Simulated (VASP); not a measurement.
# IrRh3 at 3 levels of theory: results, times and hardware

The system is a crystal of composition IrRh3. A relaxation of cell and atoms at the r²SCAN level (4 atoms, 6×6×6 k mesh) finished in 5.4 min in VASP, with 1 MPI rank on an Intel Xeon. Every run below took under ten minutes.

Starting cell: 4 atoms, space group Pm-3m, edges of 3.817 Å, angles of 90°, 13.90 Å³ per atom. Relaxations of cell and atoms, run with VASP 6.6.1. Settings: a 6×6×6 k mesh; no spin polarisation.
- LDA (plane waves to 500 eV with PAW (Ir, Rh_pv)): 80 s with 1 MPI rank on an Intel Xeon (Emerald Rapids); relaxed volume 13.43 Å³/atom, no gap
- PBEsol (plane waves to 500 eV with PAW (Ir, Rh_pv)): 1.7 min with 1 MPI rank on an Intel Xeon (Emerald Rapids); relaxed volume 13.64 Å³/atom, no gap
- r²SCAN (plane waves to 550 eV with PAW (Ir, Rh_pv)): 5.4 min with 1 MPI rank on an Intel Xeon; relaxed volume 13.88 Å³/atom, no gap

No ratio to LDA is drawn for r²SCAN, since the runs differ in hardware and settings. The time of r²SCAN includes a first relaxation with PBE, which took 68 s.

Each step of the r²SCAN run was launched with `mpirun -np 1 vasp_std > vasp.out`.

Times are wall-clock times, each measured once on a shared host, where other jobs can slow it. The results hold for the settings shown, and need not be converged.
